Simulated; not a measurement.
# Timings for Ga2H3OF: HF and r²SCAN

Ga2H3OF (SMILES [OH][Ga]([F])[GaH2]) has 7 atoms, and is taken here as neutral and with spin multiplicity 1. A run at the r²SCAN-D4/def2-SVP level (107 basis functions) finished in 0.98 s, on 2 threads of an Intel Xeon 6975P-C (Granite Rapids).

Neighbour distances include: Ga–Ga 2.47 Å, Ga–F 1.81 Å, Ga–O 1.76 Å, Ga–H 1.60 to 1.61 Å. Single points, run with an electronic-structure code. Hardware for each run: 2 threads of an Intel Xeon 6975P-C (Granite Rapids).

| Method | Basis | Energy (hartree) | HOMO–LUMO gap (eV) | Wall time | Notes |
| --- | --- | --- | --- | --- | --- |
| r²SCAN-D4 | def2-SVP (107 functions) | −4025.91124 | 4.27 | 0.98 s | no search from other starts |
| HF | STO-3G (49 functions) | −3975.36780 | – | 0.68 s |  |

No ratio is drawn from the two times, since the runs differ in settings.

The r²SCAN-D4/def2-SVP run was launched with `dft run input.yaml --threads 2 --pin off --max-ram 4350MiB --events-out events.jsonl --progress --plain --runs-dir runs`.

Each time is the wall time of a single run on a shared host, where other jobs can slow it. The times of the program are those of a development build of December 2026. Unless noted, its times include a search for a lower state from other starts. Results belong to these settings; their convergence is not shown here.
